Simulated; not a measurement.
# AlSiH3ClF: results and run times by method

AlSiH3ClF (SMILES F[SiH2][AlH][Cl]) has 7 atoms, and is taken here as neutral and with spin multiplicity 3, which need not be its ground state. A run at the B3LYP5/def2-TZVPP level (199 basis functions) took 16 s, on 2 threads of an Intel Xeon 6975P-C (Granite Rapids).

Neighbour distances include: Al–Cl 2.10 Å, Al–Si 2.46 Å, Si–F 1.61 Å, Si–H 1.49 Å. Single point, run with an electronic-structure code. Settings: def2-TZVPP (199 functions); restricted open-shell. B3LYP5 took 16 s on 2 threads of an Intel Xeon 6975P-C (Granite Rapids). Result: energy −1093.66695 hartree.

Another geometry was used too. Neighbour distances include: Al–Cl 2.02 Å, Al–Si 2.43 Å, Si–F 1.63 Å, Si–H 1.47 to 1.48 Å. Single point, computed with an electronic-structure code. Settings: def2-SVP (83 functions); unrestricted; no search from other starts. r²SCAN-D4 took 3.3 s on 2 threads of an Arm Neoverse V2. Result: energy −1093.22220 hartree.

The B3LYP5/def2-TZVPP run was launched with `dft run in.yaml --threads 2 --pin off --events-out ev --progress --plain --max-ram 4352MiB`.

Each time is the wall time of a single run on a host shared with other jobs, which makes it rough. The program was a development build of December 2026, and later builds may differ in speed. Unless noted, its times include a search for a lower state from other starts. The results hold for the settings shown, and need not be converged.
